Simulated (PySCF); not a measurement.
# What BHandHLYP and PBE0 cost for C5H7NS

C5H7NS (SMILES CCc1nccs1) has 14 atoms, and is taken here as neutral and with spin multiplicity 1. An NMR calculation at the PBE0/pcSseg-1 level (161 basis functions) finished in 20 s in PySCF, on 1 thread of an Arm Neoverse V1. Every run below took under a minute.

Neighbour distances: C–S 1.72 to 1.76 Å, C–N 1.28 to 1.35 Å, C–C 1.36 to 1.53 Å, C–H 1.07 to 1.09 Å. NMR calculations with field gradients, run with PySCF 2.14.0 (with in-house routines). Settings: density fitting. Each one ran with 1 thread of an Arm Neoverse V1.
- BHandHLYP (ANO-RCC-VDZP, 137 functions): 29 s; mean C shielding 89.9 ppm, mean H shielding 28.36 ppm, HOMO–LUMO gap 8.18 eV
- PBE0 (pcSseg-1, 161 functions): 20 s; mean C shielding 85.9 ppm, mean H shielding 28.13 ppm, HOMO–LUMO gap 6.34 eV
- ωB97X (6-311G**, 176 functions): 27 s; mean C shielding 92.8 ppm, mean H shielding 28.62 ppm, HOMO–LUMO gap 10.69 eV

No ratio to BHandHLYP/ANO-RCC-VDZP is drawn for PBE0/pcSseg-1 or ωB97X/6-311G**, since the runs differ in settings.

Times are wall-clock times, each measured once on a shared host, where other jobs can slow it. Results belong to these settings; their convergence is not shown here.
